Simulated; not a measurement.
# What PBE and CCSD(T) cost for Ge2Se

Ge2Se has 3 atoms, and is taken here as neutral and with spin multiplicity 1. A run at the CCSD(T)/def2-TZVPP level (144 basis functions) finished in 15 s, on 4 threads of an Arm Neoverse V1, building on an earlier run.

Neighbour distances: Ge–Se 2.36 Å, Ge–Ge 2.55 Å. Single points, run with an electronic-structure code. Settings: no search from other starts. Each run used 4 threads of an Arm Neoverse V1.

| Method | Basis | Energy (hartree) | Correlation energy (hartree) | HOMO–LUMO gap (eV) | Wall time | Notes |
| --- | --- | --- | --- | --- | --- | --- |
| PBE-D4 | def2-TZVP (144 functions) | −6554.63557 | – | 1.03 | 1.1 s | started from an earlier run |
| revPBE-D4 | def2-TZVP (144 functions) | −6555.10678 | – | 1.06 | 1.2 s | started from an earlier run |
| r²SCAN-D4 | def2-TZVP (144 functions) | −6555.57623 | – | 1.27 | 2.6 s | started from an earlier run |
| HF | 6-31G (81 functions) | −6549.55009 | – | 7.13 | 0.75 s |  |
| B3LYP-D4 | def2-TZVP (144 functions) | −6555.74192 | – | 2.28 | 1.9 s | started from an earlier run |
| CAM-B3LYP-D4 | def2-TZVP (144 functions) | −6555.96586 | – | 4.77 | 2.4 s | started from an earlier run |
| PBE0-D4 | def2-TZVP (144 functions) | −6554.80576 | – | 2.65 | 1.9 s | started from an earlier run |
| PBE-QIDH | def2-TZVP (144 functions) | −6553.81577 | – | – | 3.3 s | 27 frozen orbitals; started from an earlier run |
| MP2 | def2-TZVP (144 functions) | −6551.33487 | −0.71711 | – | 2.4 s | 27 frozen orbitals; started from an earlier run |
| RPA@PBE | def2-TZVP (144 functions) | −6551.61850 | −1.06566 | – | 2.3 s | 27 frozen orbitals; started from an earlier run |
| CCSD(T) | def2-TZVPP (144 functions) | −6551.36816 | −0.75039 | – | 15 s | 27 frozen orbitals; started from an earlier run |

No ratio to PBE-D4/def2-TZVP is drawn for the higher levels, because of different settings or a start from an earlier run.

The CCSD(T)/def2-TZVPP run was launched with `dft run in.yaml --threads 4 --pin off --events-out ev --progress --plain --max-ram 3916MiB`.

Each time is the wall time of a single run on a host shared with other jobs, which makes it rough. The times of the program are those of a development build of December 2026. The results hold for the settings shown, and need not be converged.
